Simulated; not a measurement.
# Ga9Sb10H26: results and run times by method

Ga9Sb10H26 has 45 atoms, and is taken here with a charge of +1 and with spin multiplicity 3, which need not be its ground state. A run at the PBE0-D4/def2-TZVP level (1088 basis functions) finished in 32 s, on one NVIDIA H100 GPU and 11 threads of an AMD EPYC 7R13 (Zen 3).

Neighbour distances: Ga–Sb 2.63 to 2.75 Å, Sb–H 1.70 Å, Ga–H 1.55 to 1.58 Å. Single points, run with an electronic-structure code. Settings: def2-TZVP (1088 functions); unrestricted; no search from other starts; density fitting; core potential. Each run used one NVIDIA H100 GPU and 11 threads of an AMD EPYC 7R13 (Zen 3).

| Method | Energy (hartree) | Wall time | Notes |
| --- | --- | --- | --- |
| PBE-D4 | −19739.32365 | 13 s | started from an earlier run |
| PBE0-D4 | −19739.80680 | 32 s |  |

No cost ratio is given, since the runs differ in settings.

The PBE0-D4 run was launched with `dft run in.yaml --threads 11 --pin off --events-out ev --progress --plain --max-ram 110592MiB --backend cuda --devices 0, --max-vram 75GiB`.

Each time is the wall time of a single run on a host shared with other jobs, which makes it rough. The times of the program are those of a development build of December 2026. Results belong to these settings; their convergence is not shown here.
